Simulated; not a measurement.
# The cost of calculations on C5H8O3

C5H8O3 (SMILES C=COC(=O)OCC) has 16 atoms, and is taken here as neutral and with spin multiplicity 1. A run at the CCSD(T)/def2-SVP level (152 basis functions) finished in 59 s, on 4 threads of an Arm Neoverse V1. Every run below took under a minute.

Neighbour distances: C–O 1.21 to 1.44 Å, C–C 1.33 to 1.51 Å, C–H 1.09 to 1.10 Å. Single points, run with an electronic-structure code. Each one ran with 4 threads of an Arm Neoverse V1.

| Method | Basis | Energy (hartree) | Correlation energy (hartree) | Wall time | Notes |
| --- | --- | --- | --- | --- | --- |
| MP2 | def2-TZVPP (360 functions) | −420.26455 | −1.51102 | 11 s | 8 frozen orbitals |
| CCSD(T) | def2-SVP (152 functions) | −419.57751 | −1.31308 | 59 s | 8 frozen orbitals |

No cost ratio is given, since the runs differ in settings.

Another geometry was used too. Neighbour distances: C–O 1.20 to 1.43 Å, C–C 1.32 to 1.52 Å, C–H 1.07 to 1.09 Å. Single point, computed with an electronic-structure code. Settings: def2-SVP (152 functions); no search from other starts. r²SCAN-D4 took 2.1 s on 4 threads of an Arm Neoverse V1. Result: energy −420.46581 hartree.

The CCSD(T)/def2-SVP run was launched with `dft run input.yaml --threads 4 --pin off --max-ram 7830MiB --events-out events.jsonl --progress --plain --runs-dir runs`.

Times are wall-clock times, each measured once on a host shared with other jobs, which makes it rough. The times of the program are those of a development build of December 2026. Unless noted, its times include a search for a lower state from other starts. Results belong to these settings; their convergence is not shown here.
